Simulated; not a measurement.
# The cost of calculations on CH5ClS

CH5ClS (SMILES CS.Cl) has 8 atoms, and is taken here as neutral and with spin multiplicity 1. A run at the CCSD(T)/def2-TZVPPD level (224 basis functions) took 42 s, on 4 threads of an Arm Neoverse V1. Every run below took under a minute.

Neighbour distances: C–S 1.81 Å, Cl–H 1.31 Å, S–H 1.34 Å, C–H 1.09 Å. No bond of normal length joins HCl and CH4S, which come within 2.21 Å. Single points, computed with an electronic-structure code. Each run used 4 threads of an Arm Neoverse V1.

| Method | Basis | Energy (hartree) | Correlation energy (hartree) | HOMO–LUMO gap (eV) | Wall time | Notes |
| --- | --- | --- | --- | --- | --- | --- |
| BLYP-D4 | def2-TZVPPD (224 functions) | −899.53244 | – | – | 1.6 s |  |
| PBE-D4 | def2-TZVPPD (224 functions) | −899.13993 | – | – | 1.4 s |  |
| B97M-V | def2-TZVPPD (224 functions) | −899.33452 | – | – | 6.0 s |  |
| r²SCAN-D4 | def2-TZVPPD (224 functions) | −899.47103 | – | – | 2.9 s |  |
| HF | STO-3G (28 functions) | −888.04085 | – | – | 0.10 s |  |
| B3LYP-D4 | def2-TZVPPD (224 functions) | −899.60488 | – | – | 2.2 s |  |
| PBE0-D4 | def2-TZVPPD (224 functions) | −899.21736 | – | 7.24 | 2.1 s |  |
| ωB97M-V | def2-TZVPPD (224 functions) | −899.47403 | – | – | 5.5 s |  |
| B2PLYP | def2-TZVPPD (224 functions) | −899.25701 | – | – | 3.5 s | 11 frozen orbitals |
| MP2 | def2-QZVPPD (386 functions) | −898.50173 | −0.62367 | – | 11 s | 11 frozen orbitals |
| CCSD(T) | def2-TZVPPD (224 functions) | −898.50915 | −0.65621 | – | 42 s | 11 frozen orbitals |

On like hardware and at like settings, ωB97M-V/def2-TZVPPD took about 3.9 times as long as PBE-D4/def2-TZVPPD, B2PLYP/def2-TZVPPD about 2.5 times and CCSD(T)/def2-TZVPPD about 30 times. No ratio to PBE-D4/def2-TZVPPD is drawn for MP2/def2-QZVPPD, since the runs differ in settings.

The CCSD(T)/def2-TZVPPD run was launched with `dft run in.yaml --threads 4 --pin off --events-out ev --progress --plain --max-ram 9574MiB`.

Each time is the wall time of a single run on a shared host, where other jobs can slow it. The times of the program are those of a development build of December 2026. Unless noted, its times include a search for a lower state from other starts. The results hold for the settings shown, and need not be converged.
